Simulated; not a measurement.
CaF2: results and run times by method

CaF2 has 3 atoms, and is taken here as neutral and with spin multiplicity 3, which need not be its ground state. A run at the CCSD(T)/def2-TZVPP level (98 basis functions) needed 5.5 s, on 4 threads of an Arm Neoverse V2, building on an earlier run. Every run below took under ten seconds.

Neighbour distances: Ca–F 2.14 Å. Single points, run with an electronic-structure code. Settings: unrestricted; started from an earlier run. Hardware for each run: 4 threads of an Arm Neoverse V2.

Method     Basis                      Energy (hartree)  Correlation energy (hartree)  Wall time  Notes
PBE-D4     def2-TZVP (98 functions)   −876.93736        –                             0.80 s     no search from other starts
r²SCAN-D4  def2-TZVP (98 functions)   −877.22394        –                             1.9 s      no search from other starts
HF         def2-TZVP (98 functions)   −875.69912        –                             1.0 s      no search from other starts
HSE06-D4   def2-TZVP (98 functions)   −876.95054        –                             1.1 s      no search from other starts
LC-ωPBE    def2-TZVP (98 functions)   −877.06353        –                             1.1 s      no search from other starts
PBE0-D4    def2-TZVP (98 functions)   −876.96692        –                             1.4 s
PBE-QIDH   def2-TZVP (98 functions)   −876.82741        –                             1.4 s      7 frozen orbitals; no search from other starts
MP2        def2-TZVP (98 functions)   −876.37170        −0.67256                      0.90 s     7 frozen orbitals; no search from other starts
RPA@PBE    def2-TZVP (98 functions)   −876.73886        −1.09356                      1.1 s      7 frozen orbitals; no search from other starts
CCSD(T)    def2-TZVPP (98 functions)  −876.42719        −0.72806                      5.5 s      7 frozen orbitals; no search from other starts

No ratio to PBE-D4/def2-TZVP is drawn for the higher levels, because of different settings or a start from an earlier run. The T1 diagnostic reaches 0.051, so coupled cluster is less dependable here than usual.

The CCSD(T)/def2-TZVPP run was launched with:
    dft run in.yaml --threads 4 --pin off --events-out ev --progress --plain --max-ram 3916MiB

Times are wall-clock times, each measured once on a shared host, where other jobs can slow it. The program was a development build of December 2026, and later builds may differ in speed. Unless noted, its times include a search for a lower state from other starts. The results hold for the settings shown, and need not be converged.
